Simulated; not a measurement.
# The cost of calculations on YHO2

YHO2 has 4 atoms, and is taken here with a charge of +1 and with spin multiplicity 2. A run at the CCSD(T)/def2-TZVPP level (132 basis functions) took 32 s, on 4 threads of an AMD EPYC 7B13 (Zen 3), building on an earlier run. Every run below took under a minute.

Neighbour distances: Y–O 2.00 Å, O–O 1.50 Å, Y–H 2.01 Å. Single points, computed with an electronic-structure code. Settings: unrestricted; core potential. Hardware for each run: 4 threads of an AMD EPYC 7B13 (Zen 3).
- PBE-D4 (def2-TZVP, 108 functions; no search from other starts; started from an earlier run): 1.2 s; energy −188.93886 hartree
- r²SCAN-D4 (def2-TZVP, 108 functions; no search from other starts; started from an earlier run): 2.6 s; energy −189.02032 hartree
- PBE0-D4 (def2-TZVP, 108 functions): 3.8 s; energy −188.89528 hartree
- CCSD(T) (def2-TZVPP, 132 functions; 2 frozen orbitals; no search from other starts; started from an earlier run): 32 s; energy −188.65030 hartree, correlation energy −0.73825 hartree

No ratio to PBE-D4/def2-TZVP is drawn for r²SCAN-D4/def2-TZVP, PBE0-D4/def2-TZVP or CCSD(T)/def2-TZVPP, because of different settings or a start from an earlier run. The T1 diagnostic reaches 0.061, so coupled cluster is less dependable here than usual.

The CCSD(T)/def2-TZVPP run was launched with `dft run in.yaml --threads 4 --pin off --events-out ev --progress --plain --max-ram 3916MiB`.

Each time is the wall time of a single run on a shared host, where other jobs can slow it. The program was a development build of December 2026, and later builds may differ in speed. Unless noted, its times include a search for a lower state from other starts. The results hold for the settings shown, and need not be converged.
